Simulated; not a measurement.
# Timings for BSiHF: PBE, CCSD(T) and more

BSiHF has 4 atoms, and is taken here as neutral and with spin multiplicity 6, which need not be its ground state. A run at the CCSD(T)/def2-QZVPP level (214 basis functions) finished in 56 s, on 4 threads of an Arm Neoverse V2. Every run below took under five minutes.

Neighbour distances: Si–F 1.59 Å, B–Si 1.84 Å, Si–H 1.48 Å. Single points, computed with an electronic-structure code.

| Method | Basis | Energy (hartree) | Correlation energy (hartree) | Wall time | Hardware | Notes |
| --- | --- | --- | --- | --- | --- | --- |
| BLYP | cc-pVDZ (51 functions) | −414.35228 | – | 3.8 s | 1 thread, Arm Neoverse V2 | unrestricted |
| PBE | cc-pVDZ (51 functions) | −414.10443 | – | 2.2 s | 1 thread, Arm Neoverse V2 | unrestricted |
| r²SCAN | cc-pVDZ (51 functions) | −414.31515 | – | 5.5 s | 1 thread, Arm Neoverse V2 | unrestricted |
| HF | cc-pVDZ (51 functions) | −413.29124 | – | 1.5 s | 1 thread, Arm Neoverse V2 | unrestricted |
| B3LYP | cc-pVDZ (51 functions) | −414.38984 | – | 1.5 s | 1 thread, Arm Neoverse V2 | unrestricted |
| PBE0 | cc-pVDZ (51 functions) | −414.13096 | – | 1.6 s | 1 thread, Arm Neoverse V2 | unrestricted |
| ωB97M-V | cc-pVDZ (51 functions) | −414.30377 | – | 7.0 s | 1 thread, Arm Neoverse V2 | unrestricted |
| B2PLYP | cc-pVDZ (51 functions) | −414.13779 | – | 2.0 s | 1 thread, Arm Neoverse V2 | 7 frozen orbitals; unrestricted |
| MP2 | 6-31G* (51 functions) | −413.52901 | −0.25721 | 1.5 s | 1 thread, Arm Neoverse V2 | 7 frozen orbitals; unrestricted |
| RPA@PBE | cc-pVDZ (51 functions) | −413.76725 | −0.52126 | 4.1 s | 1 thread, Arm Neoverse V2 | 7 frozen orbitals; unrestricted |
| MRCISD+Q(13,11) | cc-pVDZ (51 functions) | −413.60193 | – | 16 s | 1 thread, Arm Neoverse V2 | frozen core; restricted open-shell |
| CCSD(T) | cc-pVDZ (51 functions) | −413.61159 | −0.32036 | 5.5 s | 1 thread, Arm Neoverse V2 | 7 frozen orbitals; unrestricted |
| CCSD(T) | def2-TZVPP (118 functions) | −413.77950 | −0.41313 | 20 s | 1 × NVIDIA H100 + 2 threads, AMD EPYC 7R13 (Zen 3) | 7 frozen orbitals; unrestricted |
| CCSD(T) | def2-QZVPP (214 functions) | −413.82790 | −0.44577 | 56 s | 4 threads, Arm Neoverse V2 | 7 frozen orbitals; unrestricted |
| CCSDT(Q) | cc-pVDZ (51 functions) | −413.61392 | −0.32268 | 67 s | 1 thread, Arm Neoverse V2 | 7 frozen orbitals; unrestricted |

No ratio to PBE/cc-pVDZ is drawn for the higher levels, because of different hardware or settings or searches for a lower state. CCSDT(Q)/cc-pVDZ lies 2.33 millihartree below CCSD(T)/cc-pVDZ. The T1 diagnostic reaches 0.054, so coupled cluster is less dependable here than usual.

The CCSD(T)/def2-QZVPP run was launched with `dft run in.yaml --threads 4 --pin off --events-out ev --progress --plain --max-ram 9574MiB`.

Times are wall-clock times, each measured once on a shared host, where other jobs can slow it. Other jobs may have used the GPU too. The times of the program are those of a development build of December 2026. Unless noted, its times include a search for a lower state from other starts. Results belong to these settings; their convergence is not shown here.
